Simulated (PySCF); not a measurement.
# Timings for C2EuN2: BLYP, TPSSh and more

C2EuN2 has 5 atoms, and is taken here with a charge of +1 and with spin multiplicity 1. A run at the TPSSh level (89 basis functions) needed 4.8 s in PySCF, on 2 threads of an Arm Neoverse V1, building on an earlier run. Every run below took under ten seconds.

Neighbour distances: Eu–C 2.29 Å, C–N 1.17 Å. Single points with forces, computed with PySCF 2.14.0. Settings: Eu lcecp-1-SVP with ECP52, C def2-SVP, N def2-SVP (89 functions); density fitting; 6 f electrons in the core, outside the multiplicity; started from an earlier run. Each run used 2 threads of an Arm Neoverse V1.
- BLYP: 3.8 s; energy −220.52258 hartree, HOMO–LUMO gap 3.04 eV
- M06-L: 5.4 s; energy −220.56250 hartree, HOMO–LUMO gap 3.92 eV
- TPSSh: 4.8 s; energy −220.58593 hartree, HOMO–LUMO gap 4.45 eV
- ωB97X: 4.7 s; energy −220.51697 hartree, HOMO–LUMO gap 9.99 eV

No ratio to BLYP is drawn for M06-L, TPSSh or ωB97X, because of a start from an earlier run.

The TPSSh run was launched with `OMP_NUM_THREADS=2 python run.py`.

Each time is the wall time of a single run on a host shared with other jobs, which makes it rough. Results belong to these settings; their convergence is not shown here.
